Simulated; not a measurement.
# Timings for RhAgCd2: PBE and r²SCAN

The system is a crystal of composition RhAgCd2. A relaxation of cell and atoms at the r²SCAN level (4 atoms, 12×12×12 k mesh) finished in 1.9 min, on 1 thread of an Arm Neoverse V2. Every run below took under five minutes.

Starting cell: 4 atoms, space group Fm-3m, edges of 4.621 Å, angles of 60°, 17.44 Å³ per atom. Relaxations of cell and atoms, run with an electronic-structure code. Settings: a 12×12×12 k mesh; no spin polarisation. Each one ran with 1 thread of an Arm Neoverse V2.

| Method | Basis | Relaxed volume (Å³/atom) | Gap (eV) | Wall time |
| --- | --- | --- | --- | --- |
| PBE | PAW, 420 eV | 17.87 | none | 64 s |
| r²SCAN | PAW, 500 eV | 17.29 | none | 1.9 min |

No ratio is drawn from the two times, since the runs differ in settings.

The r²SCAN run was launched with `dft run input.yaml --threads 1 --pin off --max-ram 2560MiB --backend cpu --events-out ev --progress --plain --runs-dir out`.

Each time is the wall time of a single run on a shared host, where other jobs can slow it. The program was a development build of December 2026, and later builds may differ in speed. Results belong to these settings; their convergence is not shown here.
